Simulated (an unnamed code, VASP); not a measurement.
# How long does HSE06 take for Al4As3N?

The system is a crystal of composition Al4As3N. A run at the HSE06 level (8 atoms, 4×2×2 k mesh) took 55 s in the unnamed code, on 4 threads of an Arm Neoverse V2.

Cell: 8 atoms, space group Amm2, edges of 3.790, 6.542 and 6.542 Å, angles of 71.1°, 90° and 90°, 19.18 Å³ per atom. Single points with forces, stress and bands on a path, run with the unnamed code. Settings: no spin polarisation. Each one ran with 4 threads of an Arm Neoverse V2.
- PBE (plane waves to 420 eV with PAW; 6×4×4 mesh): 11 s; no gap, pressure 2.3 GPa, largest force 0.195 eV/Å
- r²SCAN (plane waves to 500 eV with PAW; 6×4×4 mesh): 12 s; no gap, pressure 0.0 GPa, largest force 0.003 eV/Å
- HSE06 (plane waves to 420 eV with PAW; 4×2×2 mesh): 55 s; gap 0.12 eV, pressure 0.2 GPa, largest force 0.324 eV/Å

No ratio to PBE is drawn for r²SCAN or HSE06, since the runs differ in settings.

Starting cell: 8 atoms, space group Amm2, edges of 3.813, 6.598 and 6.598 Å, angles of 71.2°, 90° and 90°, 19.63 Å³ per atom. Relaxation of cell and atoms, run with VASP 6.6.1. Settings: plane waves to 660 eV with PAW (Al, As, N); a 6×4×4 k mesh; no spin polarisation. r²SCAN result: relaxed volume 19.17 Å³/atom, gap 0.03 eV.

r²SCAN includes a first relaxation with PBE.

The HSE06 run was launched with `dft run input.yaml --threads 4 --pin off --max-ram 6451MiB --backend cpu --events-out ev --progress --plain --runs-dir out`.

Each time is the wall time of a single run on a host shared with other jobs, which makes it rough. The unnamed code was a development build of December 2026, and later builds may differ in speed. Gaps are read on the k mesh, which can miss the band edges. Results belong to these settings; their convergence is not shown here.
